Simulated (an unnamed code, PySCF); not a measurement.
# The cost of calculations on C6H2N2

C6H2N2 (SMILES C=C1C(C#N)=C1C#N) has 10 atoms, and is taken here as neutral and with spin multiplicity 1.

Neighbour distances: C–N 1.15 Å, C–C 1.31 to 1.46 Å, C–H 1.08 Å. Single points, computed with the unnamed code. Each one ran with 2 threads of an Intel Xeon at 2.7 GHz.
- r²SCAN-D4 (def2-SVP, 122 functions; no search from other starts): 2.1 s; energy −338.72813 hartree
- HF (STO-3G, 42 functions): 0.53 s; energy −332.85362 hartree

No ratio is drawn from the two times, since the runs differ in settings.

Neighbour distances: C–N 1.15 Å, C–C 1.31 to 1.46 Å, C–H 1.08 Å. TDDFT calculation with polarisability and fields on a grid, computed with PySCF 2.14.0 (with in-house routines). Settings: def2-SVPD (176 functions); density fitting; PBE0 (6 singlets and 2 triplets). Result: lowest singlet excitation 2.90 eV, HOMO–LUMO gap 3.75 eV.

The r²SCAN-D4/def2-SVP run was launched with `dft run input.yaml --threads 2 --pin off --max-ram 4350MiB --events-out events.jsonl --progress --plain --runs-dir runs`.

Each time is the wall time of a single run on a shared host, where other jobs can slow it. The times of the unnamed code are those of a development build of December 2026. Unless noted, its times include a search for a lower state from other starts. Results belong to these settings; their convergence is not shown here.
